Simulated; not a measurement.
# Timings for NaZn143O144: PBEsol and HSE06

The system is a supercell of composition NaZn143O144 with a charge of −1 per cell. A run at the HSE06 level (288 atoms, 1×1×1 shifted k mesh) finished in 12 min, on one NVIDIA GB200 GPU and 8 threads of an Arm Neoverse V2.

Cell: 288 atoms, edges of 12.920, 16.783 and 15.644 Å, angles of 90°, 11.78 Å³ per atom. Single point with forces, populations and analysis of states, run with an electronic-structure code. Settings: plane waves to 420 eV with PAW; a 1×1×1 shifted k mesh; no spin polarisation; symmetry off. HSE06 took 12 min on one NVIDIA GB200 GPU and 8 threads of an Arm Neoverse V2. Result: gap 3.00 eV, largest force 0.063 eV/Å.

Starting cell: 288 atoms, edges of 12.920, 16.783 and 15.644 Å, angles of 90°, 11.78 Å³ per atom. Its atoms' positions may differ from those above. Relaxation of the atoms, computed with an electronic-structure code. Further output: populations. Settings: plane waves to 420 eV with PAW; a 1×1×1 shifted k mesh; no spin polarisation; symmetry off. PBEsol took 24 s on one NVIDIA GB200 GPU and 8 threads of an Arm Neoverse V2. Result: gap 1.31 eV.

The HSE06 run was launched with `dft run in.yaml --threads 8 --pin off --max-ram 118750MiB --runs-dir r --events-out ev --progress --plain --backend cuda --devices 0, --max-vram 170GiB`.

Times are wall-clock times, each measured once on a shared host, where other jobs can slow it. Other jobs may have used the GPU too. The program was a development build of December 2026, and later builds may differ in speed. Gaps lie between the cell's highest filled and lowest empty level on the k mesh. Results belong to these settings; their convergence is not shown here.
